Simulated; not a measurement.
# Al7: results and run times by method

Al7 has 7 atoms, and is taken here with a charge of −1 and with spin multiplicity 3, which need not be its ground state. A run at the PBE0-D4/def2-TZVPD level (301 basis functions) took 82 s, on 4 threads of an Intel Xeon 6975P-C (Granite Rapids). Every run below took under five minutes.

Neighbour distances: Al–Al 2.57 to 2.89 Å. Single points, run with an electronic-structure code. Settings: def2-TZVPD (301 functions); unrestricted; no search from other starts. Each one ran with 4 threads of an Intel Xeon 6975P-C (Granite Rapids).
- PBE-D4 (started from an earlier run): 17 s; energy −1696.25333 hartree
- r²SCAN-D4 (started from an earlier run): 38 s; energy −1696.97904 hartree
- PBE0-D4: 82 s; energy −1696.38196 hartree

No ratio to PBE-D4 is drawn for r²SCAN-D4 or PBE0-D4, because of different settings or a start from an earlier run. The highest filled level lies above zero in at least one run, where the extra charge is then held only by the finite basis.

The PBE0-D4 run was launched with `dft run in.yaml --threads 4 --pin off --events-out ev --progress --plain --max-ram 4787MiB`.

Each time is the wall time of a single run on a host shared with other jobs, which makes it rough. The program was a development build of December 2026, and later builds may differ in speed. Results belong to these settings; their convergence is not shown here.
